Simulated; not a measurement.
Cd7Se7 at 3 levels of theory: results, times and hardware

Cd7Se7 has 14 atoms, and is taken here with a charge of +1 and with spin multiplicity 2. A run at the B3LYP-D4/def2-TZVP level (616 basis functions) needed 30 s, on one NVIDIA H100 GPU and 2 threads of an AMD EPYC 7R13 (Zen 3), building on an earlier run.

Neighbour distances: Cd–Cd 3.24 to 3.48 Å, Cd–Se 2.42 to 2.67 Å. Single points, computed with an electronic-structure code. Settings: def2-TZVP (616 functions); unrestricted; no search from other starts; density fitting; core potential. Each run used one NVIDIA H100 GPU and 2 threads of an AMD EPYC 7R13 (Zen 3).

Method    Energy (hartree)  Wall time  Notes
PBE-D4    −17983.13640      30 s       started from an earlier run
B3LYP-D4  −17986.24252      30 s       started from an earlier run
PBE0-D4   −17983.58428      69 s

No ratio to PBE-D4 is drawn for B3LYP-D4 or PBE0-D4, because of different settings or a start from an earlier run. A busy host probably lengthened the runs of PBE-D4 and B3LYP-D4.

The B3LYP-D4 run was launched with:
    dft run in.yaml --threads 2 --pin off --events-out ev --progress --plain --max-ram 32768MiB --backend cuda --devices 0, --max-vram 18GiB

Each time is the wall time of a single run on a shared host, where other jobs can slow it. Other jobs may have used the GPU too. The program was a development build of December 2026, and later builds may differ in speed. Results belong to these settings; their convergence is not shown here.
